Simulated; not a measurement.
The cost of calculations on C7H9Al

C7H9Al (SMILES C[C]1=CC=CC=[CH][AlH]1) has 17 atoms, and is taken here as neutral and with spin multiplicity 1. A run at the CCSD(T)/def2-SVP level (161 basis functions) finished in 42 s, on 4 threads of an Arm Neoverse V2.

Neighbour distances: Al–C 1.93 to 1.95 Å, C–C 1.38 to 1.51 Å, Al–H 1.60 Å, C–H 1.10 to 1.11 Å. Single points, computed with an electronic-structure code. Each run used 4 threads of an Arm Neoverse V2.

Method   Basis                       Energy (hartree)  Correlation energy (hartree)  Wall time  Notes
MP2      def2-TZVPP (385 functions)  −513.47975        −1.20244                      13 s       12 frozen orbitals
CCSD(T)  def2-SVP (161 functions)    −513.00712        −1.10367                      42 s       12 frozen orbitals

No cost ratio is given, since the runs differ in settings.

Another geometry was used too. Neighbour distances: Al–C 1.96 to 1.98 Å, C–C 1.35 to 1.51 Å, Al–H 1.55 Å, C–H 1.09 Å. Single point, run with an electronic-structure code. Settings: def2-SVP (161 functions); no search from other starts. r²SCAN-D4 took 2.3 s on 4 threads of an Arm Neoverse V2. Result: energy −514.05984 hartree.

The CCSD(T)/def2-SVP run was launched with:
    dft run input.yaml --threads 4 --pin off --max-ram 7830MiB --events-out events.jsonl --progress --plain --runs-dir runs

Each time is the wall time of a single run on a shared host, where other jobs can slow it. The times of the program are those of a development build of December 2026. Unless noted, its times include a search for a lower state from other starts. The results hold for the settings shown, and need not be converged.
